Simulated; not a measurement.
# How long does HSE06 take for W23Se47Br?

The system is a supercell of composition W23Se47Br with a charge of −2 per cell. A run at the HSE06 level (71 atoms, 1×1×1 shifted k mesh) finished in 2.3 min, on one NVIDIA H100 GPU and 4 threads of an AMD EPYC 7R13 (Zen 3), building on an earlier run. Every run below took under five minutes.

Cell: 71 atoms, edges of 11.258, 11.258 and 12.826 Å, angles of 90°, 90° and 120°, 19.83 Å³ per atom. Single points with forces, run with an electronic-structure code. Settings: spin-polarised; total moment held. Each run used one NVIDIA H100 GPU and 4 threads of an AMD EPYC 7R13 (Zen 3).
- PBE (plane waves to 420 eV with PAW (an earlier set); 2×2×2 shifted mesh; started from an earlier run; also populations, field gradients and analysis of states): 41 s; gap 0.07 eV, largest force 0.228 eV/Å, net moment 1.00 μB
- r²SCAN (plane waves to 500 eV with PAW (an earlier set); 2×2×2 shifted mesh): 31 s; gap 0.23 eV, largest force 0.428 eV/Å, net moment 1.00 μB
- HSE06 (plane waves to 420 eV with PAW (an earlier set); 1×1×1 shifted mesh; started from an earlier run; also populations, field gradients and analysis of states): 2.3 min; largest force 0.595 eV/Å

No ratio to PBE is drawn for r²SCAN or HSE06, since the runs differ in settings. At one k point in this cell, the results of HSE06 may be off.

Each time is the wall time of a single run on a shared host, where other jobs can slow it. Other jobs may have used the GPU too. The program was a development build of December 2026, and later builds may differ in speed. With spin, its times can include a search for a lower state. Gaps lie between the cell's highest filled and lowest empty level on the k mesh. The results hold for the settings shown, and need not be converged.
